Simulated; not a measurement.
# The cost of calculations on Ge3O4

Ge3O4 has 7 atoms, and is taken here with a charge of +1 and with spin multiplicity 2. A run at the RPA@PBE/def2-TZVP level (268 basis functions) needed 19 s, on 4 threads of an Arm Neoverse V1, building on an earlier run. Every run below took under five minutes.

Neighbour distances: Ge–O 1.68 to 1.84 Å. Single points, computed with an electronic-structure code. Settings: def2-TZVP (268 functions); unrestricted; no search from other starts; started from an earlier run. Hardware for each run: 4 threads of an Arm Neoverse V1.

| Method | Energy (hartree) | Correlation energy (hartree) | Wall time | Notes |
| --- | --- | --- | --- | --- |
| BLYP-D4 | −6532.06291 | – | 9.0 s |  |
| PBE-D4 | −6530.64295 | – | 9.5 s | also forces |
| r²SCAN-D4 | −6531.69336 | – | 22 s |  |
| PBE0-D4 | −6530.75327 | – | 85 s |  |
| PBE-QIDH | −6529.70486 | – | 38 s | 31 frozen orbitals |
| MP2 | −6527.09030 | −1.54392 | 26 s | 31 frozen orbitals |
| RPA@PBE | −6527.73447 | −2.41262 | 19 s | 31 frozen orbitals |

No ratio to PBE-D4 is drawn for the higher levels, since the runs differ in settings.

The RPA@PBE run was launched with `dft run in.yaml --threads 4 --pin off --events-out ev --progress --plain --max-ram 4787MiB`.

Times are wall-clock times, each measured once on a shared host, where other jobs can slow it. The program was a development build of December 2026, and later builds may differ in speed. The results hold for the settings shown, and need not be converged.
